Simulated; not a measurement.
The cost of calculations on C6H4N2S

C6H4N2S (SMILES C#CC(=C)c1cnsn1) has 13 atoms, and is taken here as neutral and with spin multiplicity 1. A run at the r²SCAN-D4/def2-SVP level (150 basis functions) finished in 2.2 s, on 4 threads of an Arm Neoverse V2. Every run below took under ten seconds.

Neighbour distances: N–S 1.61 to 1.63 Å, C–N 1.31 to 1.32 Å, C–C 1.20 to 1.46 Å, C–H 1.05 to 1.08 Å. Single points, run with an electronic-structure code. Hardware for each run: 4 threads of an Arm Neoverse V2.

Method     Basis                     Energy (hartree)  Wall time  Notes
r²SCAN-D4  def2-SVP (150 functions)  −738.03152        2.2 s      no search from other starts
HF         STO-3G (53 functions)     −727.25255        0.24 s

No cost ratio is given, since the runs differ in settings.

The r²SCAN-D4/def2-SVP run was launched with:
    dft run input.yaml --threads 4 --pin off --max-ram 7830MiB --events-out events.jsonl --progress --plain --runs-dir runs

Each time is the wall time of a single run on a host shared with other jobs, which makes it rough. The program was a development build of December 2026, and later builds may differ in speed. Unless noted, its times include a search for a lower state from other starts. Results belong to these settings; their convergence is not shown here.
